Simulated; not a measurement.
Timings for CH2GeOSn: HF and r²SCAN

CH2GeOSn (SMILES [CH2]1[O][Ge]#[Sn]1) has 6 atoms, and is taken here as neutral and with spin multiplicity 3, which need not be its ground state. A run at the r²SCAN-D4/def2-SVP level (96 basis functions) took 8.1 s, on 1 thread of an Arm Neoverse V1. Every run below took under ten seconds.

Neighbour distances include: Sn–Ge 2.74 Å, Sn–C 2.28 Å, Ge–O 1.76 Å, C–O 1.44 Å. Single points, run with an electronic-structure code. Settings: unrestricted. Each one ran with 1 thread of an Arm Neoverse V1.

Method     Basis                    Energy (hartree)  Wall time  Notes
r²SCAN-D4  def2-SVP (96 functions)  −2405.46355       8.1 s      no search from other starts; core potential
HF         STO-3G (57 functions)    −8127.39334       9.3 s

No cost ratio is given, since the runs differ in settings.

The r²SCAN-D4/def2-SVP run was launched with:
    dft run input.yaml --threads 1 --pin off --max-ram 2610MiB --events-out events.jsonl --progress --plain --runs-dir runs

Times are wall-clock times, each measured once on a host shared with other jobs, which makes it rough. The times of the program are those of a development build of December 2026. Unless noted, its times include a search for a lower state from other starts. Results belong to these settings; their convergence is not shown here.
